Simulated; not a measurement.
# What r²SCAN and PBE0 cost for C5H5NO3

C5H5NO3 (SMILES CC(=O)OC(=O)CC#N) has 14 atoms, and is taken here as neutral and with spin multiplicity 3, which need not be its ground state. A run at the PBE0/def2-SVPD level (229 basis functions) needed 14 s, on 4 threads of an Arm Neoverse V1.

Neighbour distances: C–O 1.19 to 1.41 Å, C–N 1.16 Å, C–C 1.46 to 1.52 Å, C–H 1.10 Å. Single point, run with an electronic-structure code. Settings: def2-SVPD (229 functions); unrestricted. PBE0 took 14 s on 4 threads of an Arm Neoverse V1. Result: energy −472.93151 hartree.

Another geometry was used too. Neighbour distances: C–O 1.19 to 1.39 Å, C–N 1.14 Å, C–C 1.44 to 1.52 Å, C–H 1.09 Å. Single point, run with an electronic-structure code. Settings: def2-SVP (151 functions); unrestricted; no search from other starts. r²SCAN-D4 took 4.2 s on 4 threads of an Arm Neoverse V1. Result: energy −473.19327 hartree.

The PBE0/def2-SVPD run was launched with `dft run input.yaml --threads 4 --pin off --max-ram 7830MiB --events-out events.jsonl --progress --plain --runs-dir runs`.

Times are wall-clock times, each measured once on a shared host, where other jobs can slow it. The program was a development build of December 2026, and later builds may differ in speed. Unless noted, its times include a search for a lower state from other starts. Results belong to these settings; their convergence is not shown here.
